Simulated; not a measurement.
# The cost of calculations on BSi2PH8

BSi2PH8 (SMILES BP[SiH2][SiH3]) has 12 atoms, and is taken here as neutral and with spin multiplicity 1. A run at the CCSD(T)/def2-SVP level (108 basis functions) needed 3.3 s, on 2 threads of an Intel Xeon 6975P-C (Granite Rapids). Every run below took under ten seconds.

Neighbour distances include: Si–P 2.26 Å, Si–Si 2.35 Å, B–P 1.86 Å, P–H 1.42 Å. Single points, run with an electronic-structure code. Each run used 2 threads of an Intel Xeon 6975P-C (Granite Rapids).

| Method | Basis | Energy (hartree) | Correlation energy (hartree) | HOMO–LUMO gap (eV) | Dipole (D) | Wall time | Notes |
| --- | --- | --- | --- | --- | --- | --- | --- |
| PBE0 | def2-TZVPD (238 functions) | −949.59640 | – | 5.51 | 0.92 | 5.1 s | also forces |
| MP2 | def2-TZVPP (269 functions) | −948.48269 | −0.51252 | – | – | 3.6 s | 16 frozen orbitals |
| CCSD(T) | def2-SVP (108 functions) | −948.11914 | −0.50057 | – | – | 3.3 s | 16 frozen orbitals |

No ratio to PBE0/def2-TZVPD is drawn for MP2/def2-TZVPP or CCSD(T)/def2-SVP, since the runs differ in settings.

Another geometry was used too. Neighbour distances include: Si–P 2.23 Å, Si–Si 2.32 Å, B–P 1.83 Å, P–H 1.38 Å. Single point, computed with an electronic-structure code. Settings: def2-SVP (108 functions); no search from other starts. r²SCAN-D4 took 0.88 s on 2 threads of an Intel Xeon 6975P-C (Granite Rapids). Result: energy −949.56016 hartree, HOMO–LUMO gap 4.17 eV.

The CCSD(T)/def2-SVP run was launched with `dft run input.yaml --threads 2 --pin off --max-ram 4350MiB --events-out events.jsonl --progress --plain --runs-dir runs`.

Each time is the wall time of a single run on a host shared with other jobs, which makes it rough. The program was a development build of December 2026, and later builds may differ in speed. Unless noted, its times include a search for a lower state from other starts. The results hold for the settings shown, and need not be converged.
